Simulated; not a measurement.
# How long does revPBE0 take for C2H7GaGe?

C2H7GaGe has 11 atoms, and is taken here with a charge of +1 and with spin multiplicity 2. A run at the revPBE0-D3(BJ)-ATM/cc-pVTZ-DK level (244 basis functions) needed 11 s, on 4 threads of an Intel Xeon 6975P-C (Granite Rapids). Every run below took under a minute.

Neighbour distances include: Ga–Ge 2.45 Å, Ga–C 1.95 Å, C–C 1.33 Å, Ge–H 1.54 Å. Single point, run with an electronic-structure code. Settings: cc-pVTZ-DK (244 functions); unrestricted. revPBE0-D3(BJ)-ATM took 11 s on 4 threads of an Intel Xeon 6975P-C (Granite Rapids). Result: energy −4122.51311 hartree.

Another geometry was used too. Neighbour distances include: Ga–Ge 2.40 Å, Ga–C 2.03 Å, C–C 1.31 Å, Ge–H 1.49 to 1.63 Å. The geometry need not be a minimum. Single point with forces, run with an electronic-structure code. Settings: STO-3G (53 functions); unrestricted. PBE-D3(BJ)-ATM took 3.8 s on 4 threads of an Intel Xeon 6975P-C (Granite Rapids). Result: energy −4033.70531 hartree.

The revPBE0-D3(BJ)-ATM/cc-pVTZ-DK run was launched with `dft run in.yaml --threads 4 --pin off --events-out ev --progress --plain --max-ram 10444MiB`.

Times are wall-clock times, each measured once on a host shared with other jobs, which makes it rough. The times of the program are those of a development build of December 2026. Unless noted, its times include a search for a lower state from other starts. The results hold for the settings shown, and need not be converged.
